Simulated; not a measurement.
The cost of calculations on InSiH4OF

InSiH4OF has 8 atoms, and is taken here as neutral and with spin multiplicity 1. A run at the CCSD(T)/def2-SVP level (92 basis functions) finished in 12 s, on 1 thread of an Intel Xeon Platinum 8259CL (Cascade Lake). Every run below took under a minute.

Neighbour distances include: In–Si 3.04 Å, In–O 2.09 Å, Si–F 1.69 Å, Si–O 1.62 Å. Single points, computed with an electronic-structure code. Settings: core potential. Hardware for each run: 1 thread of an Intel Xeon Platinum 8259CL (Cascade Lake).

Method   Basis                       Energy (hartree)  Correlation energy (hartree)  Wall time  Notes
MP2      def2-TZVPP (210 functions)  −655.88285        −0.90322                      11 s       11 frozen orbitals
CCSD(T)  def2-SVP (92 functions)     −655.24337        −0.60734                      12 s       11 frozen orbitals

No ratio is drawn from the two times, since the runs differ in settings.

Another geometry was used too. Neighbour distances include: In–Si 2.96 Å, In–O 2.07 Å, Si–F 1.71 Å, Si–O 1.58 Å. Single point, run with an electronic-structure code. Settings: def2-SVP (92 functions); no search from other starts; core potential. r²SCAN-D4 took 3.6 s on 1 thread of an Intel Xeon Platinum 8259CL (Cascade Lake). Result: energy −656.91731 hartree, HOMO–LUMO gap 5.36 eV.

The CCSD(T)/def2-SVP run was launched with:
    dft run input.yaml --threads 1 --pin off --max-ram 2610MiB --events-out events.jsonl --progress --plain --runs-dir runs

Times are wall-clock times, each measured once on a shared host, where other jobs can slow it. The times of the program are those of a development build of December 2026. Unless noted, its times include a search for a lower state from other starts. Results belong to these settings; their convergence is not shown here.
